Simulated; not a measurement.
AlSiH3OBr: results and run times by method

AlSiH3OBr (SMILES [SiH3][O][Al][Br]) has 7 atoms, and is taken here as neutral and with spin multiplicity 4, which need not be its ground state. A run at the r²SCAN-D3(BJ)-ATM/def2-SVP level (97 basis functions) took 54 s, on 4 threads of an Arm Neoverse V1.

Neighbour distances: Al–Br 2.28 Å, Si–O 1.63 Å, Al–O 1.68 Å, Si–H 1.49 Å. Single points, run with an electronic-structure code. Settings: unrestricted. Each one ran with 4 threads of an Arm Neoverse V1.

Method             Basis                    Energy (hartree)  Dipole (D)  Wall time  Notes
r²SCAN-D3(BJ)-ATM  def2-SVP (97 functions)  −3182.38605       –           54 s
HF                 cc-pVDZ (92 functions)   −3179.77626       4.64        8.5 s      also forces

No ratio is drawn from the two times, since the runs differ in settings.

The r²SCAN-D3(BJ)-ATM/def2-SVP run was launched with:
    dft run in.yaml --threads 4 --pin off --events-out ev --progress --plain --max-ram 10444MiB

Each time is the wall time of a single run on a shared host, where other jobs can slow it. The times of the program are those of a development build of December 2026. Unless noted, its times include a search for a lower state from other starts. Results belong to these settings; their convergence is not shown here.
